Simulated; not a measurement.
# The cost of calculations on IrN2

IrN2 (SMILES [N]#[Ir]#[N]) has 3 atoms, and is taken here as neutral and with spin multiplicity 2. A geometry optimisation at the B3LYP-D4/def2-TZVPP level (118 basis functions) finished in 23 s, on 2 threads of an AMD EPYC 9R45 (Zen 5).

Neighbour distances at the start: Ir–N 1.68 to 1.69 Å. Geometry optimisations, run with an electronic-structure code. Settings: def2-TZVPP (118 functions); unrestricted; core potential. Each run used 2 threads of an AMD EPYC 9R45 (Zen 5).

| Method | Energy (hartree) | Dipole (D) | Wall time |
| --- | --- | --- | --- |
| PBE-D4 | −213.71984 | 2.92 | 19 s |
| r²SCAN-D4 | −213.76168 | 3.08 | 56 s |
| B3LYP-D4 | −213.79042 | 3.07 | 23 s |

No ratio to PBE-D4 is drawn for r²SCAN-D4 or B3LYP-D4, because of possibly different numbers of steps.

The B3LYP-D4 run was launched with `dft run input.yaml --threads 2 --pin off --max-ram 5120MiB --backend cpu --events-out ev --progress --plain --runs-dir out`.

Each time is the wall time of a single run on a host shared with other jobs, which makes it rough. The program was a development build of December 2026, and later builds may differ in speed. Unless noted, its times include a search for a lower state from other starts. The results hold for the settings shown, and need not be converged.
